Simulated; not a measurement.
# C2F3I at 11 levels of theory: results, times and hardware

C2F3I has 6 atoms, and is taken here with a charge of +1 and with spin multiplicity 2. A run at the CCSD(T)/def2-SVP level (96 basis functions) finished in 5.6 min, on 1 thread of an Arm Neoverse V1. Every run below took under ten minutes.

Neighbour distances: C–I 2.06 Å, C–F 1.31 to 1.33 Å, C–C 1.32 Å. Single points, computed with an electronic-structure code. Settings: def2-SVP (96 functions); unrestricted; core potential. Each one ran with 1 thread of an Arm Neoverse V1.

| Method | Energy (hartree) | Correlation energy (hartree) | Wall time | Notes |
| --- | --- | --- | --- | --- |
| PBE | −672.38767 | – | 15 s |  |
| SVWN5 | −669.79091 | – | 8.1 s |  |
| r²SCAN | −672.69948 | – | 34 s |  |
| HF | −669.98865 | – | 24 s |  |
| B3LYP | −672.83789 | – | 19 s |  |
| PBE0 | −672.39019 | – | 20 s |  |
| ωB97M-V | −672.62902 | – | 3.3 min |  |
| B2PLYP | −672.16525 | – | 27 s | 9 frozen orbitals |
| MP2 | −670.90243 | −0.91378 | 21 s | 9 frozen orbitals |
| RPA@PBE | −671.28599 | −1.36929 | 33 s | 9 frozen orbitals |
| CCSD(T) | −670.94827 | −0.95962 | 5.6 min | 9 frozen orbitals |

No ratio to PBE is drawn for the higher levels, because of different settings or searches for a lower state. MP2 gives 95 % of the correlation energy of CCSD(T).

The CCSD(T) run was launched with `dft run molecule.yaml --threads 1 --pin off --max-ram 2610MiB --events-out events.jsonl --progress --plain --runs-dir runs`.

Each time is the wall time of a single run on a host shared with other jobs, which makes it rough. The program was a development build of December 2026, and later builds may differ in speed. Unless noted, its times include a search for a lower state from other starts. Results belong to these settings; their convergence is not shown here.
